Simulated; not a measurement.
# How long does PBE0 take for C2H7AlSSi?

C2H7AlSSi (SMILES [SiH3][Al]1[CH2][CH]1S) has 12 atoms, and is taken here as neutral and with spin multiplicity 1. A geometry optimisation at the PBE0-D4/STO-3G level (44 basis functions) took 61 s, on 1 thread of an AMD EPYC (Zen 3). Every run below took under five minutes.

Neighbour distances at the start include: Al–Si 2.30 Å, C–S 1.79 Å, Al–C 1.97 to 2.06 Å, C–C 1.59 Å. Geometry optimisations, run with an electronic-structure code.

| Method | Basis | Energy (hartree) | Dipole (D) | Wall time | Hardware | Notes |
| --- | --- | --- | --- | --- | --- | --- |
| PBE-D4 | def2-SVP (117 functions) | −1009.56732 | 0.97 | 31 s | 4 threads, Arm Neoverse V2 |  |
| PBE0-D4 | STO-3G (44 functions) | −998.41020 | 2.72 | 61 s | 1 thread, AMD EPYC (Zen 3) | no search from other starts |

No ratio is drawn from the two times, since the runs differ in hardware and settings.

The PBE0-D4/STO-3G run was launched with `dft run input.yaml --threads 1 --pin off --max-ram 2048MiB --backend cpu --events-out ev --progress --plain --runs-dir out`.

Each time is the wall time of a single run on a host shared with other jobs, which makes it rough. The times of the program are those of a development build of December 2026. Unless noted, its times include a search for a lower state from other starts. The results hold for the settings shown, and need not be converged.
